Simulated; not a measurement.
# Timings for MoHO3F: r²SCAN, CCSD(T) and more

MoHO3F (SMILES [O]=[Mo](=[O])([OH])[F]) has 6 atoms, and is taken here as neutral and with spin multiplicity 3, which need not be its ground state. A run at the CCSD(T)/def2-SVP level (92 basis functions) took 63 s, on 2 threads of an Arm Neoverse V2. Every run below took under five minutes.

Neighbour distances: Mo–F 1.87 Å, Mo–O 1.66 to 1.90 Å, O–H 0.97 Å. Single points, run with an electronic-structure code. Settings: unrestricted; core potential. Hardware for each run: 2 threads of an Arm Neoverse V2.

| Method | Basis | Energy (hartree) | Correlation energy (hartree) | Wall time | Notes |
| --- | --- | --- | --- | --- | --- |
| MP2 | def2-TZVPP (194 functions) | −393.79858 | −1.45815 | 26 s | 4 frozen orbitals |
| CCSD(T) | def2-SVP (92 functions) | −392.99489 | −1.10793 | 63 s | 4 frozen orbitals |

No cost ratio is given, since the runs differ in settings.

Another geometry was used too. Neighbour distances: Mo–F 1.84 Å, Mo–O 1.67 to 1.85 Å, O–H 0.97 Å. Single point, computed with an electronic-structure code. Settings: def2-TZVPD (209 functions); unrestricted; core potential. PBE0 took 26 s on 2 threads of an Intel Xeon Platinum 8488C (Sapphire Rapids). Result: energy −394.15349 hartree.

Another geometry was used too. Neighbour distances: Mo–F 1.80 Å, Mo–O 1.67 to 1.74 Å, O–H 0.96 Å. Single point, run with an electronic-structure code. Settings: def2-SVP (92 functions); unrestricted; no search from other starts; core potential. r²SCAN-D4 took 3.6 s on 2 threads of an Arm Neoverse V2. Result: energy −393.95253 hartree.

The CCSD(T)/def2-SVP run was launched with `dft run input.yaml --threads 2 --pin off --max-ram 5220MiB --events-out events.jsonl --progress --plain --runs-dir runs`.

Each time is the wall time of a single run on a shared host, where other jobs can slow it. The program was a development build of December 2026, and later builds may differ in speed. Unless noted, its times include a search for a lower state from other starts. The results hold for the settings shown, and need not be converged.
